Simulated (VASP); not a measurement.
# US2 at 2 levels of theory: results, times and hardware

The system is a crystal of composition US2. A run at the r²SCAN level (3 atoms, 7×7×3 k mesh) needed 18 min in VASP, with 1 MPI rank on an AMD EPYC 9R14 (Zen 4).

Cell: 3 atoms, space group C2/m, edges of 3.670, 3.670 and 12.700 Å, angles of 85.4°, 85.4° and 60.2°, 49.27 Å³ per atom. Single points with forces and stress, computed with VASP 6.6.1. Settings: plane waves to 800 eV with PAW (S, U); a 7×7×3 k mesh; no spin polarisation.
- PBE: 2.2 min with 1 MPI rank on an Intel Xeon Platinum 8488C (Sapphire Rapids); no gap, largest force 0.209 eV/Å
- r²SCAN: 18 min with 1 MPI rank on an AMD EPYC 9R14 (Zen 4); gap 0.03 eV, largest force 0.216 eV/Å

No ratio is drawn from the two times, since the runs differ in hardware and settings. The time of r²SCAN includes a first step with PBE, which took 2.6 min.

Each step of the r²SCAN run was launched with `mpirun -np 1 vasp_std > vasp.out`.

Each time is the wall time of a single run on a shared host, where other jobs can slow it. Gaps are read on the k mesh, which can miss the band edges. The results hold for the settings shown, and need not be converged.
